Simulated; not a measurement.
Timings for ZnHO2Cl: PBE, CCSD(T) and more

ZnHO2Cl has 5 atoms, and is taken here as neutral and with spin multiplicity 1. A run at the CCSD(T)/def2-TZVPP level (182 basis functions) finished in 79 s, on 4 threads of an Intel Xeon at 2.5 GHz. Every run below took under five minutes.

Neighbour distances: Zn–Cl 2.08 Å, Zn–O 1.80 Å, O–O 1.45 Å, O–H 0.96 Å. The geometry need not be a minimum. Single points, run with an electronic-structure code. Each run used 4 threads of an Intel Xeon at 2.5 GHz.

Method     Basis                       Energy (hartree)  Correlation energy (hartree)  HOMO–LUMO gap (eV)  Wall time  Notes
BLYP-D4    def2-TZVPP (182 functions)  −2390.77664       –                             –                   4.6 s
PBE-D4     def2-TZVPP (182 functions)  −2390.09833       –                             –                   4.4 s
B97M-V     def2-TZVPP (182 functions)  −2390.17408       –                             –                   10 s
r²SCAN-D4  def2-TZVPP (182 functions)  −2390.58379       –                             –                   6.5 s
B3LYP-D4   def2-TZVPP (182 functions)  −2390.76704       –                             –                   6.5 s
PBE0-D4    def2-TZVPP (182 functions)  −2390.14042       –                             6.06                6.5 s
ωB97M-V    def2-TZVPP (182 functions)  −2390.53913       –                             –                   13 s
B2PLYP     def2-TZVPP (182 functions)  −2390.19518       –                             –                   12 s       16 frozen orbitals
MP2        def2-QZVPP (314 functions)  −2388.97919       −1.26246                      –                   33 s       16 frozen orbitals
RPA@PBE    def2-TZVPP (182 functions)  −2389.22910       −1.65725                      –                   13 s       16 frozen orbitals
CCSD(T)    def2-TZVPP (182 functions)  −2388.83373       −1.18031                      –                   79 s       16 frozen orbitals

With matching settings and hardware, ωB97M-V/def2-TZVPP took about 3.0 times as long as PBE-D4/def2-TZVPP, B2PLYP/def2-TZVPP about 2.7 times and CCSD(T)/def2-TZVPP about 18 times. No ratio to PBE-D4/def2-TZVPP is drawn for B3LYP-D4/def2-TZVPP, MP2/def2-QZVPP or RPA@PBE/def2-TZVPP, because of different settings or possibly different loads on the hosts.

The CCSD(T)/def2-TZVPP run was launched with:
    dft run in.yaml --threads 4 --pin off --events-out ev --progress --plain --max-ram 9574MiB

Each time is the wall time of a single run on a host shared with other jobs, which makes it rough. The times of the program are those of a development build of December 2026. Unless noted, its times include a search for a lower state from other starts. Results belong to these settings; their convergence is not shown here.
